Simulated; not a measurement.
# What PBE and CCSD(T) cost for C2H6BrFSi

C2H6BrFSi (SMILES FC([SiH3])CBr) has 11 atoms, and is taken here as neutral and with spin multiplicity 1. A run at the CCSD(T)/def2-TZVPP level (267 basis functions) took 3.9 s, on one NVIDIA H100 GPU and 2 threads of an AMD EPYC 7R13 (Zen 3).

Neighbour distances include: C–Br 1.95 Å, Si–C 1.91 Å, C–F 1.39 Å, C–C 1.50 Å. Single points, run with an electronic-structure code.

| Method | Basis | Energy (hartree) | Correlation energy (hartree) | HOMO–LUMO gap (eV) | Dipole (D) | Wall time | Hardware | Notes |
| --- | --- | --- | --- | --- | --- | --- | --- | --- |
| PBE-D4 | def2-TZVPP (267 functions) | −3042.64599 | – | 5.33 | 2.41 | 4.2 s | 2 threads, AMD EPYC 7R13 (Zen 3) | also forces |
| r²SCAN-D4 | def2-TZVPP (267 functions) | −3043.25166 | – | 5.88 | 2.58 | 8.5 s | 2 threads, AMD EPYC 7R13 (Zen 3) | also forces |
| B3LYP-D4 | def2-TZVPP (267 functions) | −3043.45229 | – | 7.10 | 2.59 | 10 s | 2 threads, AMD EPYC 7R13 (Zen 3) | also forces |
| PBE0-D4 | def2-TZVPP (267 functions) | −3042.77604 | – | 7.61 | – | 6.5 s | 2 threads, AMD EPYC 7R13 (Zen 3) |  |
| ωB97M-V | def2-TZVPP (267 functions) | −3043.14514 | – | 11.81 | 2.58 | 20 s | 2 threads, AMD EPYC 7R13 (Zen 3) | also forces |
| B2PLYP | def2-TZVPP (267 functions) | −3042.74836 | – | – | – | 11 s | 2 threads, AMD EPYC 7R13 (Zen 3) | 17 frozen orbitals |
| MP2 | def2-QZVPP (510 functions) | −3041.52019 | −1.36764 | – | – | 3.5 s | 1 × NVIDIA H100 + 2 threads, AMD EPYC 7R13 (Zen 3) | 17 frozen orbitals |
| CCSD(T) | def2-TZVPP (267 functions) | −3041.16164 | −1.07540 | – | – | 3.9 s | 1 × NVIDIA H100 + 2 threads, AMD EPYC 7R13 (Zen 3) | 17 frozen orbitals |

With matching settings and hardware, r²SCAN-D4/def2-TZVPP took about 2.0 times as long as PBE-D4/def2-TZVPP, and ωB97M-V/def2-TZVPP about 4.6 times. No ratio to PBE-D4/def2-TZVPP is drawn for the other higher levels, because of different hardware or settings or possibly different loads on the hosts.

Neighbour distances at the start include: C–Br 1.97 Å, Si–C 1.93 Å, C–F 1.40 Å, C–C 1.51 Å. Geometry optimisation, computed with an electronic-structure code. Settings: def2-TZVP (214 functions). PBE0-D4 took 19 s on one NVIDIA H100 GPU and 2 threads of an AMD EPYC 7R13 (Zen 3). Result: energy −3042.77442 hartree, dipole 2.59 D.

The CCSD(T)/def2-TZVPP run was launched with `dft run in.yaml --threads 2 --pin off --events-out ev --progress --plain --max-ram 22528MiB --backend cuda --devices 0, --max-vram 18GiB`.

Each time is the wall time of a single run on a shared host, where other jobs can slow it. Other jobs may have used the GPU too. The times of the program are those of a development build of December 2026. Unless noted, its times include a search for a lower state from other starts. Results belong to these settings; their convergence is not shown here.
